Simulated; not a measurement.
# How long does HSE06 take for Zn36NO34?

The system is a supercell of composition Zn36NO34 with a charge of −1 per cell. A run at the HSE06 level (71 atoms, 1×1×1 k mesh) took 2.5 min, on 8 threads of an Arm Neoverse V2, building on an earlier run. Every run below took under five minutes.

Cell: 71 atoms, edges of 9.840, 9.840 and 10.588 Å, angles of 90°, 90° and 120°, 12.50 Å³ per atom. Single points with forces, computed with an electronic-structure code. Settings: no spin polarisation. Hardware for each run: 8 threads of an Arm Neoverse V2.
- PBE (plane waves to 420 eV with PAW (an earlier set); 2×2×2 shifted mesh; started from an earlier run; also populations and analysis of states): 91 s; gap 0.59 eV, largest force 0.666 eV/Å
- r²SCAN (plane waves to 500 eV with PAW (an earlier set); 2×2×2 shifted mesh): 2.0 min; gap 0.67 eV, largest force 0.648 eV/Å
- HSE06 (plane waves to 420 eV with PAW (an earlier set); 1×1×1 mesh; started from an earlier run; also populations and analysis of states): 2.5 min; gap 1.81 eV, largest force 0.163 eV/Å

No ratio to PBE is drawn for r²SCAN or HSE06, since the runs differ in settings. At one k point in this cell, the results of HSE06 may be off.

The HSE06 run was launched with `dft run input.yaml --threads 8 --pin off --max-ram 19783MiB --backend cpu --events-out ev --progress --plain --runs-dir out`.

Each time is the wall time of a single run on a shared host, where other jobs can slow it. The times of the program are those of a development build of December 2026. Gaps lie between the cell's highest filled and lowest empty level on the k mesh. The 1×1×1 mesh is coarse, and a denser one would cost more. Results belong to these settings; their convergence is not shown here.
